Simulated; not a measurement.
What PBE and PBE0 cost for C4H8N2Pd

C4H8N2Pd has 15 atoms, and is taken here with a charge of −1 and with spin multiplicity 2. A run at the PBE0-D4/def2-TZVPD level (334 basis functions) took 56 s, on 4 threads of an Intel Xeon Platinum 8259CL (Cascade Lake). Every run below took under a minute.

Neighbour distances: Pd–C 1.93 Å, C–N 1.18 to 1.41 Å, Pd–H 1.64 Å, C–H 1.11 Å. Single points, run with an electronic-structure code. Settings: def2-TZVPD (334 functions); unrestricted; no search from other starts; core potential. Each run used 4 threads of an Intel Xeon Platinum 8259CL (Cascade Lake).

Method     Energy (hartree)  Wall time  Notes
PBE-D4     −394.39301        31 s       started from an earlier run
r²SCAN-D4  −394.58201        44 s       started from an earlier run
PBE0-D4    −394.34911        56 s

No ratio to PBE-D4 is drawn for r²SCAN-D4 or PBE0-D4, because of different settings or a start from an earlier run. The highest filled level lies above zero in at least one run, where the extra charge is then held only by the finite basis.

The PBE0-D4 run was launched with:
    dft run in.yaml --threads 4 --pin off --events-out ev --progress --plain --max-ram 8704MiB

Each time is the wall time of a single run on a shared host, where other jobs can slow it. The times of the program are those of a development build of December 2026. Results belong to these settings; their convergence is not shown here.
